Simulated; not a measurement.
# What PBE and CCSD(T) cost for C3H8AlN

C3H8AlN (SMILES CC=[C](N)[AlH2]) has 13 atoms, and is taken here as neutral and with spin multiplicity 1. A run at the CCSD(T)/def2-TZVPP level (278 basis functions) needed 2.9 min, on 4 threads of an Arm Neoverse V2. Every run below took under five minutes.

Neighbour distances include: Al–C 1.94 Å, C–N 1.38 Å, C–C 1.35 to 1.49 Å, Al–H 1.58 to 1.59 Å. Single points, run with an electronic-structure code. Hardware for each run: 4 threads of an Arm Neoverse V2.

| Method | Basis | Energy (hartree) | Correlation energy (hartree) | HOMO–LUMO gap (eV) | Dipole (D) | Wall time | Notes |
| --- | --- | --- | --- | --- | --- | --- | --- |
| PBE-D4 | def2-TZVPP (278 functions) | −415.99283 | – | 2.76 | 1.83 | 2.8 s | also forces |
| r²SCAN-D4 | def2-TZVPP (278 functions) | −416.22323 | – | 3.18 | 1.80 | 4.9 s | also forces |
| PBE0-D4 | def2-TZVPP (278 functions) | −416.03526 | – | 4.55 | – | 2.9 s |  |
| ωB97M-V | def2-TZVPP (278 functions) | −416.24875 | – | 8.32 | 1.60 | 12 s | also forces |
| ωB97X-V | def2-TZVPP (278 functions) | −416.26207 | – | 8.64 | – | 8.0 s |  |
| B2PLYP | def2-TZVPP (278 functions) | −416.08097 | – | – | – | 6.0 s | 9 frozen orbitals |
| MP2 | def2-QZVPP (538 functions) | −415.53248 | −0.84883 | – | – | 26 s | 9 frozen orbitals |
| CCSD(T) | def2-TZVPP (278 functions) | −415.54579 | −0.87754 | – | – | 2.9 min | 9 frozen orbitals |

With matching settings and hardware, r²SCAN-D4/def2-TZVPP took about 1.8 times as long as PBE-D4/def2-TZVPP, and ωB97M-V/def2-TZVPP about 4.2 times. No ratio to PBE-D4/def2-TZVPP is drawn for the other higher levels, since the runs differ in settings.

The CCSD(T)/def2-TZVPP run was launched with `dft run in.yaml --threads 4 --pin off --events-out ev --progress --plain --max-ram 10444MiB`.

Each time is the wall time of a single run on a host shared with other jobs, which makes it rough. The times of the program are those of a development build of December 2026. Unless noted, its times include a search for a lower state from other starts. Results belong to these settings; their convergence is not shown here.
